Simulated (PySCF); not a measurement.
# The cost of calculations on C2H7GeO2

C2H7GeO2 (SMILES C1C[O][GeH3-][O]1) has 12 atoms, and is taken here with a charge of −1 and with spin multiplicity 1. An NMR calculation at the PBE0/pcSseg-1 level (144 basis functions) needed 12 s in PySCF, on 1 thread of an Arm Neoverse V1. Every run below took under a minute.

Neighbour distances include: Ge–O 1.90 to 1.99 Å, C–O 1.37 to 1.38 Å, C–C 1.53 Å, Ge–H 1.57 to 1.61 Å. NMR calculation, computed with PySCF 2.14.0 (with in-house routines). Settings: pcSseg-1 (144 functions); density fitting. PBE0 took 12 s on 1 thread of an Arm Neoverse V1. Result: mean C shielding 116.1 ppm, mean H shielding 27.21 ppm, HOMO–LUMO gap 7.29 eV.

The geometry is the same as above. Single point, computed with PySCF 2.14.0 (with in-house routines). Settings: ma-def2-SVP (143 functions); density fitting; continuum solvent, dichloromethane. ωB97X-D3(BJ) took 5.9 s on 1 thread of an Arm Neoverse V1. Result: energy −2307.58636 hartree, HOMO–LUMO gap 10.09 eV.

Times are wall-clock times, each measured once on a host shared with other jobs, which makes it rough. The results hold for the settings shown, and need not be converged.
